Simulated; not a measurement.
# What PBE and PBE0 cost for C10H12N2

C10H12N2 (SMILES Cn1cccc1-c1cccn1C) has 24 atoms, and is taken here as neutral and with spin multiplicity 3, which need not be its ground state. A run at the PBE0-D4/def2-TZVP level (444 basis functions) finished in 2.7 min, on 6 threads of an Intel Xeon at 2.7 GHz. Every run below took under five minutes.

Neighbour distances: C–N 1.37 to 1.45 Å, C–C 1.38 to 1.45 Å, C–H 1.09 to 1.10 Å. Single points, run with an electronic-structure code. Settings: def2-TZVP (444 functions); unrestricted; no search from other starts. Each run used 6 threads of an Intel Xeon at 2.7 GHz.
- PBE-D4 (started from an earlier run): 12 s; energy −497.21872 hartree
- PBE0-D4: 2.7 min; energy −497.25231 hartree

No cost ratio is given, since the runs differ in settings.

The PBE0-D4 run was launched with `dft run in.yaml --threads 6 --pin off --events-out ev --progress --plain --max-ram 7833MiB`.

Each time is the wall time of a single run on a host shared with other jobs, which makes it rough. The program was a development build of December 2026, and later builds may differ in speed. The results hold for the settings shown, and need not be converged.
